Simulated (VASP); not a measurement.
TlB6H6: results and run times by method

The system is a periodic cell of composition TlB6H6. A run at the r²SCAN level (26 atoms, 5×5×5 k mesh) took 11 min in VASP, with 1 MPI rank on an Intel Xeon Platinum 8488C (Sapphire Rapids).

Cell: 26 atoms, space group Fm-3, edges of 7.540 Å, angles of 60°, 11.66 Å³ per atom. Single points with forces, stress and field gradients, computed with VASP 6.6.1. Settings: a 5×5×5 k mesh; no spin polarisation. Each run used 1 MPI rank on an Intel Xeon Platinum 8488C (Sapphire Rapids).

Method  Basis                     Gap (eV)  Pressure (GPa)  Largest force (eV/Å)  Wall time
PBE     PAW (B, H, Tl_d), 420 eV  4.52      0.9             0.118                 3.2 min
r²SCAN  PAW (B, H, Tl_d), 460 eV  4.85      0.0             0.016                 11 min

No cost ratio is given, since the runs differ in settings. The time of r²SCAN includes a first step with PBE, which took 3.1 min.

Each step of the r²SCAN run was launched with:
    mpirun -np 1 vasp_std > vasp.out

Times are wall-clock times, each measured once on a shared host, where other jobs can slow it. Gaps are read on the k mesh, which can miss the band edges. Results belong to these settings; their convergence is not shown here.
